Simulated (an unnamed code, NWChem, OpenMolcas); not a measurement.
# The cost of calculations on Si2H5O

Si2H5O has 8 atoms, and is taken here with a charge of −1 and with spin multiplicity 1.

Neighbour distances: Si–O 1.64 Å, Si–H 1.48 to 1.49 Å. Single points, computed with OpenMolcas 26.06. Settings: 6-311+G** (112 functions). Each one ran with 1 thread of an Intel Xeon Platinum 8375C (Ice Lake).

| Method | Energy (hartree) | Correlation energy (hartree) | HOMO–LUMO gap (eV) | Wall time | Notes |
| --- | --- | --- | --- | --- | --- |
| BLYP | −657.26380 | – | 0.71 | 46 s |  |
| PBE | −656.89350 | – | 0.79 | 43 s |  |
| M06-L | −657.27189 | – | 1.11 | 56 s |  |
| r²SCAN | −657.19016 | – | 1.43 | 51 s |  |
| HF | −655.69399 | – | 4.74 | 16 s |  |
| B3LYP | −657.33916 | – | 1.65 | 41 s |  |
| M06-2X | −657.20799 | – | 2.68 | 53 s |  |
| PBE0 | −656.95144 | – | 1.97 | 40 s |  |
| B2PLYP | −656.96334 | – | – | 41 s | 11 frozen orbitals |
| MP2 | −656.10748 | −0.41349 | – | 17 s | 11 frozen orbitals |
| CCSD(T) | −656.16192 | −0.46793 | – | 7.3 min | 11 frozen orbitals; Cholesky decomposition |

At the same numerical settings on the same kind of machine, PBE0 took about as long as PBE, B2PLYP about as long and MP2 about 0.40 times as long. A ratio under one can come from fewer iterations or a quieter host. No ratio to PBE is drawn for CCSD(T), since the runs differ in settings. The highest filled level lies above zero in at least one run, where the extra charge is then held only by the finite basis.

The geometry is the same as above. Single points, computed with NWChem 7.3.0. Settings: 6-311+G** (112 functions).

| Method | Energy (hartree) | Correlation energy (hartree) | HOMO–LUMO gap (eV) | Notes |
| --- | --- | --- | --- | --- |
| PBE | −656.89350 | – | – |  |
| HF | −655.69399 | – | – |  |
| PBE0 | −656.95144 | – | 1.97 |  |
| MP2 | −656.10748 | −0.41349 | – | 11 frozen orbitals |
| CCSD(T) | −656.16192 | −0.46793 | – | 11 frozen orbitals |

On like hardware and at like settings, PBE0 took about as long as PBE. No ratio to PBE is drawn for MP2 or CCSD(T), since the runs differ in hardware and settings. The highest filled level lies above zero in at least one run, where the extra charge is then held only by the finite basis. MP2 gives 88 % of the correlation energy of CCSD(T).

Another geometry was used too. Neighbour distances: Si–O 1.61 to 1.82 Å, Si–H 1.51 to 1.56 Å. Single points, run with the unnamed code. Settings: def2-TZVP (135 functions). Hardware for each run: 1 thread of an Arm Neoverse V2.

| Method | Energy (hartree) | Correlation energy (hartree) | Notes |
| --- | --- | --- | --- |
| PBE | −656.93835 | – |  |
| r²SCAN | −657.23622 | – |  |
| HF | −655.74010 | – |  |
| ωB97M-V | −657.25451 | – |  |
| MP2 | −656.22602 | −0.48591 | 11 frozen orbitals |
| CCSD(T) | −656.28882 | −0.54871 | 11 frozen orbitals |

MP2 gives 89 % of the correlation energy of CCSD(T).

The CCSD(T)/def2-TZVP run was launched with `dft run input.yaml --threads 1 --pin off --max-ram 3480MiB --events-out events.jsonl --progress --plain --runs-dir runs`.

Each time is the wall time of a single run on a shared host, where other jobs can slow it. Results belong to these settings; their convergence is not shown here.
